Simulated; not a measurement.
# How long does B2PLYP take for CH3BFNOSi?

CH3BFNOSi has 9 atoms, and is taken here with a charge of +1 and with spin multiplicity 2. A run at the B2PLYP/pcseg-2 level (226 basis functions) needed 24 s, on 4 threads of an Arm Neoverse V2. Every run below took under a minute.

Neighbour distances include: Si–O 1.75 Å, B–Si 1.89 Å, C–F 1.34 Å, C–N 1.25 Å. Single point with forces, run with an electronic-structure code. Settings: aug-cc-pVDZ (169 functions); unrestricted. SVWN5 took 4.1 s on 4 threads of an Arm Neoverse V2. Result: energy −580.35763 hartree.

Another geometry was used too. Neighbour distances include: Si–O 1.96 Å, B–Si 2.12 Å, C–F 1.50 Å, C–N 1.40 Å. The geometry need not be a minimum. Single point, computed with an electronic-structure code. Settings: pcseg-2 (226 functions); unrestricted. B2PLYP (10 frozen orbitals) took 24 s on 4 threads of an Arm Neoverse V2. Result: energy −583.40537 hartree.

⟨S²⟩ of the unrestricted determinant reaches 0.90, against 0.75 for a pure spin state.

The B2PLYP/pcseg-2 run was launched with `dft run in.yaml --threads 4 --pin off --events-out ev --progress --plain --max-ram 10444MiB`.

Times are wall-clock times, each measured once on a shared host, where other jobs can slow it. The program was a development build of December 2026, and later builds may differ in speed. Unless noted, its times include a search for a lower state from other starts. Results belong to these settings; their convergence is not shown here.
